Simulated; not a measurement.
# Ti3Se: results and run times by method

The system is a crystal of composition Ti3Se. A relaxation of cell and atoms at the HSE06 level (4 atoms, 6×6×2 k mesh) finished in 81 s, on one NVIDIA H100 GPU and 2 threads of an AMD EPYC 7R13 (Zen 3). Every run below took under five minutes.

Starting cell: 4 atoms, space group P-6m2, edges of 3.197, 3.197 and 7.943 Å, angles of 90°, 90° and 120°, 17.58 Å³ per atom. Relaxations of cell and atoms, run with an electronic-structure code. Settings: no spin polarisation.

| Method | Basis | k mesh | Relaxed volume (Å³/atom) | Gap (eV) | Wall time | Hardware | Notes |
| --- | --- | --- | --- | --- | --- | --- | --- |
| PBE | PAW, 420 eV | 10×10×4 | 17.60 | none | 15 s | 2 threads, Arm Neoverse V2 |  |
| r²SCAN | PAW, 500 eV | 18×18×6 | 17.50 | none | 2.5 min | 1 thread, Intel Xeon 6975P-C (Granite Rapids) |  |
| HSE06 | PAW, 420 eV | 6×6×2 | 17.16 | none | 81 s | 1 × NVIDIA H100 + 2 threads, AMD EPYC 7R13 (Zen 3) | also fields on a grid |

No ratio to PBE is drawn for r²SCAN or HSE06, since the runs differ in hardware and settings.

The r²SCAN run was launched with `dft run input.yaml --threads 1 --pin off --max-ram 2560MiB --backend cpu --events-out ev --progress --plain --runs-dir out`.

Each time is the wall time of a single run on a shared host, where other jobs can slow it. Other jobs may have used the GPU too. The times of the program are those of a development build of December 2026. Results belong to these settings; their convergence is not shown here.
